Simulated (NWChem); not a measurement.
# Timings for C3H4Cl: HF and B3LYP

C3H4Cl (SMILES [CH2]C(=C)Cl) has 8 atoms, and is taken here as neutral and with spin multiplicity 2. A run at the B3LYP/6-31G* level (72 basis functions) finished in 56 s in NWChem, on 1 thread of an Intel Xeon Platinum 8488C (Sapphire Rapids). Every run below took under a minute.

Neighbour distances: C–Cl 1.75 Å, C–C 1.37 Å, C–H 1.07 Å. Single points with forces, run with NWChem 7.3.0. Settings: unrestricted. Each run used 1 thread of an Intel Xeon Platinum 8488C (Sapphire Rapids).
- HF (3-21G, 48 functions): 2.9 s; energy −572.53512 hartree, dipole 2.26 D
- B3LYP (6-31G*, 72 functions; Cartesian functions): 56 s; energy −576.85521 hartree, dipole 1.70 D

No ratio is drawn from the two times, since the runs differ in settings. ⟨S²⟩ of the unrestricted determinant reaches 0.97, against 0.75 for a pure spin state.

The B3LYP/6-31G* run was launched with `python run.py`.

Each time is the wall time of a single run on a host shared with other jobs, which makes it rough. Results belong to these settings; their convergence is not shown here.
